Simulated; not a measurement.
# The cost of calculations on C2H4S2

C2H4S2 (SMILES SC1CS1) has 8 atoms, and is taken here as neutral and with spin multiplicity 1. A geometry optimisation at the PBE0-D4/def2-SVP level (84 basis functions) finished in 35 s, on 1 thread of an Arm Neoverse V1. Every run below took under a minute.

Neighbour distances at the start: C–S 1.63 to 1.70 Å, C–C 1.48 Å, S–H 1.35 Å, C–H 1.08 to 1.14 Å. Geometry optimisations, computed with an electronic-structure code. Settings: def2-SVP (84 functions).

| Method | Energy (hartree) | Dipole (D) | Wall time | Hardware |
| --- | --- | --- | --- | --- |
| revPBE | −874.49942 | 1.42 | 11 s | 1 thread, AMD EPYC 9R45 (Zen 5) |
| PBE0-D4 | −874.29938 | 1.43 | 35 s | 1 thread, Arm Neoverse V1 |

No ratio is drawn from the two times, since the runs differ in hardware and settings.

The PBE0-D4 run was launched with `dft run input.yaml --threads 1 --pin off --max-ram 2048MiB --backend cpu --events-out ev --progress --plain --runs-dir out`.

Each time is the wall time of a single run on a shared host, where other jobs can slow it. The program was a development build of December 2026, and later builds may differ in speed. Unless noted, its times include a search for a lower state from other starts. Results belong to these settings; their convergence is not shown here.
